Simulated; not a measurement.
# The cost of calculations on C2H4I2

C2H4I2 (SMILES ICCI) has 8 atoms, and is taken here as neutral and with spin multiplicity 3, which need not be its ground state. A run at the PBE0/def2-TZVPD level (228 basis functions) finished in 2.9 min, on 2 threads of an Arm Neoverse V1.

Neighbour distances: C–I 2.19 Å, C–C 1.50 Å, C–H 1.10 Å. Single point, computed with an electronic-structure code. Settings: def2-TZVPD (228 functions); unrestricted; core potential. PBE0 took 2.9 min on 2 threads of an Arm Neoverse V1. Result: energy −673.84871 hartree.

Another geometry was used too. Neighbour distances: C–I 2.16 to 2.17 Å, C–C 1.50 Å, C–H 1.09 Å. Single point, run with an electronic-structure code. Settings: def2-SVP (100 functions); unrestricted; no search from other starts; core potential. r²SCAN-D4 took 6.3 s on 2 threads of an Arm Neoverse V1. Result: energy −673.99383 hartree.

The PBE0/def2-TZVPD run was launched with `dft run input.yaml --threads 2 --pin off --max-ram 4350MiB --events-out events.jsonl --progress --plain --runs-dir runs`.

Each time is the wall time of a single run on a host shared with other jobs, which makes it rough. The program was a development build of December 2026, and later builds may differ in speed. Unless noted, its times include a search for a lower state from other starts. The results hold for the settings shown, and need not be converged.
